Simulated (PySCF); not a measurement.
How long does B3LYP take for C6H8NO?

C6H8NO (SMILES COCc1cc[n-]c1) has 16 atoms, and is taken here with a charge of −1 and with spin multiplicity 1. An NMR calculation at the B3LYP/pcSseg-1 level (176 basis functions) finished in 23 s in PySCF, on 1 thread of an Arm Neoverse V2. Every run below took under a minute.

Neighbour distances: C–O 1.40 to 1.45 Å, C–N 1.34 to 1.35 Å, C–C 1.38 to 1.49 Å, C–H 1.08 to 1.11 Å. NMR calculations with field gradients, run with PySCF 2.14.0 (with in-house routines). Settings: density fitting.

Method  Basis                      Mean C shielding (ppm)  Mean H shielding (ppm)  HOMO–LUMO gap (eV)  Wall time  Hardware                   Notes
KT3     6-31++G** (192 functions)  104.8                   27.05                   2.08                40 s       1 thread, Arm Neoverse V2  also a triplet excitation
B3LYP   pcSseg-1 (176 functions)   78.6                    26.98                   6.32                23 s       1 thread, Arm Neoverse V2  continuum solvent, dichloromethane
PBE0    pcSseg-1 (176 functions)   85.1                    27.04                   5.91                24 s       1 thread, Arm Neoverse V1

No ratio to KT3/6-31++G** is drawn for B3LYP/pcSseg-1 or PBE0/pcSseg-1, since the runs differ in hardware or settings.

Each time is the wall time of a single run on a host shared with other jobs, which makes it rough. The results hold for the settings shown, and need not be converged.
